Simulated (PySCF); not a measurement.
# C3H9NSi at 5 levels of theory: results, times and hardware

C3H9NSi (SMILES CC1C[SiH2]N1) has 14 atoms, and is taken here as neutral and with spin multiplicity 1. A run at the MP2/def2-SVPD level (176 basis functions) took 2.3 min in PySCF, on 1 thread of an Intel Xeon at 2.7 GHz. Every run below took under ten minutes.

Neighbour distances include: Si–N 1.71 Å, Si–C 1.91 Å, C–N 1.46 Å, C–C 1.52 to 1.54 Å. Single points with forces, run with PySCF 2.14.0. Hardware for each run: 1 thread of an Intel Xeon at 2.7 GHz.
- PBE (aug-cc-pVDZ, 200 functions): 5.3 min; energy −463.59504 hartree, HOMO–LUMO gap 4.30 eV, dipole 0.62 D
- HF (def2-SVP, 119 functions): 23 s; energy −462.00118 hartree, HOMO–LUMO gap 13.75 eV, dipole 0.48 D
- B3LYP (6-31G*, 97 functions; Cartesian functions): 57 s; energy −463.97214 hartree, HOMO–LUMO gap 6.29 eV, dipole 0.59 D
- PBE0 (def2-SVP, 119 functions): 78 s; energy −463.42432 hartree, HOMO–LUMO gap 7.00 eV, dipole 0.64 D
- MP2 (def2-SVPD, 176 functions; 9 frozen orbitals): 2.3 min; energy −462.73597 hartree, correlation energy −0.72330 hartree

With matching settings and hardware, PBE0/def2-SVP took about 3.3 times as long as HF/def2-SVP. No ratio to HF/def2-SVP is drawn for B3LYP/6-31G* or MP2/def2-SVPD, since the runs differ in settings.

The MP2/def2-SVPD run was launched with `OMP_NUM_THREADS=1 python job.py`.

Each time is the wall time of a single run on a host shared with other jobs, which makes it rough. The results hold for the settings shown, and need not be converged.
